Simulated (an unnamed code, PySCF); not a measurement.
# What r²SCAN and CCSD(T) cost for C5H12Ge

C5H12Ge (SMILES CC1C[CH2][GeH2][CH2]1) has 18 atoms, and is taken here as neutral and with spin multiplicity 1. A run at the CCSD(T)/def2-SVP level (162 basis functions) finished in 37 s in the unnamed code, on 4 threads of an Intel Xeon Platinum 8259CL (Cascade Lake).

Neighbour distances: Ge–C 1.97 to 1.98 Å, C–C 1.53 to 1.54 Å, Ge–H 1.54 Å, C–H 1.10 to 1.11 Å. Single points, computed with the unnamed code. Each one ran with 4 threads of an Intel Xeon Platinum 8259CL (Cascade Lake).

| Method | Basis | Energy (hartree) | Correlation energy (hartree) | Wall time | Notes |
| --- | --- | --- | --- | --- | --- |
| MP2 | def2-TZVPP (371 functions) | −2272.89760 | −1.13595 | 12 s | 14 frozen orbitals |
| CCSD(T) | def2-SVP (162 functions) | −2272.33762 | −1.04998 | 37 s | 14 frozen orbitals |

No cost ratio is given, since the runs differ in settings.

Another geometry was used too. Neighbour distances: Ge–C 1.98 Å, C–C 1.52 to 1.53 Å, Ge–H 1.51 Å, C–H 1.09 to 1.10 Å. TDDFT calculation with polarisability, run with PySCF 2.14.0 (with in-house routines). Settings: def2-SVPD (234 functions); density fitting; PBE0 (6 singlets and 2 triplets). Result: lowest singlet excitation 7.25 eV, HOMO–LUMO gap 8.37 eV.

Neighbour distances: Ge–C 1.98 Å, C–C 1.52 to 1.53 Å, Ge–H 1.51 Å, C–H 1.09 to 1.10 Å. Single point, run with the unnamed code. Settings: def2-SVP (162 functions); no search from other starts. r²SCAN-D4 took 2.1 s on 4 threads of an Intel Xeon Platinum 8259CL (Cascade Lake). Result: energy −2274.22509 hartree.

The CCSD(T)/def2-SVP run was launched with `dft run input.yaml --threads 4 --pin off --max-ram 7830MiB --events-out events.jsonl --progress --plain --runs-dir runs`.

Times are wall-clock times, each measured once on a shared host, where other jobs can slow it. The unnamed code was a development build of December 2026, and later builds may differ in speed. Unless noted, its times include a search for a lower state from other starts. The results hold for the settings shown, and need not be converged.
